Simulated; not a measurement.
# Timings for C6H11NO3: LDA, CCSD(T) and more

C6H11NO3 (SMILES CNC(=CC(=O)OC)OC) has 21 atoms, and is taken here as neutral and with spin multiplicity 1. A run at the CCSD(T)/def2-TZVPP level (464 basis functions) needed 37 s, on one NVIDIA H100 GPU and 4 threads of an AMD EPYC 7R13 (Zen 3).

Neighbour distances include: C–O 1.21 to 1.42 Å, C–N 1.34 to 1.44 Å, C–C 1.37 to 1.43 Å, N–H 1.01 Å. Single points, run with an electronic-structure code. Each one ran with one NVIDIA H100 GPU and 4 threads of an AMD EPYC 7R13 (Zen 3).

| Method | Basis | Energy (hartree) | Correlation energy (hartree) | HOMO–LUMO gap (eV) | Dipole (D) | Wall time | Notes |
| --- | --- | --- | --- | --- | --- | --- | --- |
| LDA | def2-TZVPP (464 functions) | −511.67219 | – | 3.98 | – | 1.8 s |  |
| BLYP-D4 | def2-TZVPP (464 functions) | −515.75895 | – | 4.02 | – | 2.2 s |  |
| B97M-V | def2-TZVPP (464 functions) | −515.81568 | – | 4.59 | – | 2.9 s |  |
| r²SCAN-D4 | def2-TZVPP (464 functions) | −515.61136 | – | 4.44 | 4.27 | 2.8 s | also forces |
| HSE06-D4 | def2-TZVPP (464 functions) | −515.28582 | – | 5.29 | – | 2.5 s |  |
| PBE0-D4 | def2-TZVPP (464 functions) | −515.31327 | – | 6.06 | – | 2.1 s |  |
| r²SCANh-D4 | def2-TZVPP (464 functions) | −515.58249 | – | 5.19 | – | 2.4 s |  |
| B2PLYP | def2-TZVPP (464 functions) | −515.48107 | – | – | – | 3.0 s | 10 frozen orbitals |
| MP2 | def2-QZVPP (900 functions) | −514.90030 | −2.03133 | – | – | 6.0 s | 10 frozen orbitals |
| RPA@PBE | def2-TZVPP (464 functions) | −515.73259 | −3.00512 | – | – | 3.3 s | 10 frozen orbitals |
| CCSD(T) | def2-TZVPP (464 functions) | −514.87409 | −2.02843 | – | – | 37 s | 10 frozen orbitals |

No ratio to LDA/def2-TZVPP is drawn for the higher levels, because of different settings or a GPU on a shared host.

The CCSD(T)/def2-TZVPP run was launched with `dft run in.yaml --threads 4 --pin off --events-out ev --progress --plain --max-ram 46080MiB --backend cuda --devices 0, --max-vram 37GiB`.

Each time is the wall time of a single run on a shared host, where other jobs can slow it. Other jobs may have used the GPU too. The program was a development build of December 2026, and later builds may differ in speed. Unless noted, its times include a search for a lower state from other starts. Results belong to these settings; their convergence is not shown here.
